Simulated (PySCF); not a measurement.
# C6H4BBrF2: results and run times by method

C6H4BBrF2 (SMILES FB(F)c1ccc(Br)cc1) has 14 atoms, and is taken here as neutral and with spin multiplicity 1. A TDDFT calculation at the B3LYP/def2-SVPD level (259 basis functions) finished in 46 s in PySCF, on 1 thread of an AMD EPYC 7B13 (Zen 3).

Neighbour distances include: C–Br 1.88 Å, B–F 1.32 Å, C–C 1.39 to 1.40 Å, B–C 1.55 Å. TDDFT calculation with polarisability, run with PySCF 2.14.0 (with in-house routines). Settings: def2-SVPD (259 functions); density fitting; continuum solvent, chloroform. B3LYP (6 singlets) took 46 s on 1 thread of an AMD EPYC 7B13 (Zen 3). Result: lowest singlet excitation 4.88 eV, HOMO–LUMO gap 5.34 eV.

The geometry is the same as above. NMR calculation, computed with PySCF 2.14.0 (with in-house routines). Settings: pcSseg-1 (214 functions); density fitting; continuum solvent, dimethylsulfoxide. PBE0 took 31 s on 1 thread of an AMD EPYC 7B13 (Zen 3). Result: mean C shielding 43.9 ppm, mean H shielding 23.18 ppm, HOMO–LUMO gap 5.78 eV.

Each time is the wall time of a single run on a shared host, where other jobs can slow it. The results hold for the settings shown, and need not be converged.
